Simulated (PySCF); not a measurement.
# How long does PBE0 take for C5H11BO2?

C5H11BO2 (SMILES C=CCB(OC)OC) has 19 atoms, and is taken here as neutral and with spin multiplicity 1. An NMR calculation at the PBE0/pcSseg-1 level (191 basis functions) needed 37 s in PySCF, on 1 thread of an Arm Neoverse V1. Every run below took under five minutes.

Neighbour distances include: C–O 1.40 to 1.41 Å, B–O 1.35 to 1.36 Å, C–C 1.32 to 1.50 Å, B–C 1.61 Å. NMR calculations, computed with PySCF 2.14.0 (with in-house routines). Settings: density fitting. Each run used 1 thread of an Arm Neoverse V1.

| Method | Basis | Mean C shielding (ppm) | Mean H shielding (ppm) | HOMO–LUMO gap (eV) | Wall time | Notes |
| --- | --- | --- | --- | --- | --- | --- |
| LC-ωPBE | IGLO-II (242 functions) | 112.8 | 28.26 | 12.57 | 59 s |  |
| PBE0 | pcSseg-1 (191 functions) | 107.7 | 27.76 | 7.56 | 37 s | also field gradients and fields on a grid |

No cost ratio is given, since the runs differ in settings.

Times are wall-clock times, each measured once on a shared host, where other jobs can slow it. The results hold for the settings shown, and need not be converged.
